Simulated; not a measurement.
# What LDA and CCSD(T) cost for GaBN2H3F

GaBN2H3F has 8 atoms, and is taken here as neutral and with spin multiplicity 1. A run at the CCSD(T)/def2-TZVPP level (214 basis functions) finished in 2.0 min, on 4 threads of an Arm Neoverse V1. Every run below took under five minutes.

Neighbour distances include: Ga–F 1.73 Å, Ga–N 1.85 Å, Ga–B 2.29 Å, B–N 1.44 Å. Single points, run with an electronic-structure code. Each one ran with 4 threads of an Arm Neoverse V1.

| Method | Basis | Energy (hartree) | Correlation energy (hartree) | HOMO–LUMO gap (eV) | Dipole (D) | Wall time | Notes |
| --- | --- | --- | --- | --- | --- | --- | --- |
| LDA | def2-TZVPP (214 functions) | −2156.24832 | – | 3.47 | – | 1.1 s |  |
| BLYP-D4 | def2-TZVPP (214 functions) | −2161.10764 | – | 3.39 | – | 1.9 s |  |
| B97M-V | def2-TZVPP (214 functions) | −2160.66078 | – | 3.91 | – | 8.0 s |  |
| r²SCAN-D4 | def2-TZVPP (214 functions) | −2160.95115 | – | 4.09 | 0.48 | 4.7 s | also forces |
| HSE06-D4 | def2-TZVPP (214 functions) | −2160.55891 | – | 4.97 | – | 3.1 s |  |
| PBE0-D4 | def2-TZVPP (214 functions) | −2160.57055 | – | 5.75 | – | 2.7 s |  |
| ωB97X-V | def2-TZVPP (214 functions) | −2160.82401 | – | 10.17 | – | 7.0 s |  |
| B2PLYP | def2-TZVPP (214 functions) | −2160.55503 | – | – | – | 4.8 s | 13 frozen orbitals |
| MP2 | def2-QZVPP (407 functions) | −2159.57936 | −1.28892 | – | – | 17 s | 13 frozen orbitals |
| RPA@PBE | def2-TZVPP (214 functions) | −2159.66537 | −1.50537 | – | – | 5.5 s | 13 frozen orbitals |
| CCSD(T) | def2-TZVPP (214 functions) | −2159.26535 | −1.02653 | – | – | 2.0 min | 13 frozen orbitals |

At the same numerical settings on the same kind of machine, B2PLYP/def2-TZVPP took about 4.3 times as long as LDA/def2-TZVPP, RPA@PBE/def2-TZVPP about 5.0 times and CCSD(T)/def2-TZVPP about 110 times. No ratio to LDA/def2-TZVPP is drawn for r²SCAN-D4/def2-TZVPP or MP2/def2-QZVPP, since the runs differ in settings.

The CCSD(T)/def2-TZVPP run was launched with `dft run in.yaml --threads 4 --pin off --events-out ev --progress --plain --max-ram 10444MiB`.

Times are wall-clock times, each measured once on a shared host, where other jobs can slow it. The times of the program are those of a development build of December 2026. Unless noted, its times include a search for a lower state from other starts. Results belong to these settings; their convergence is not shown here.
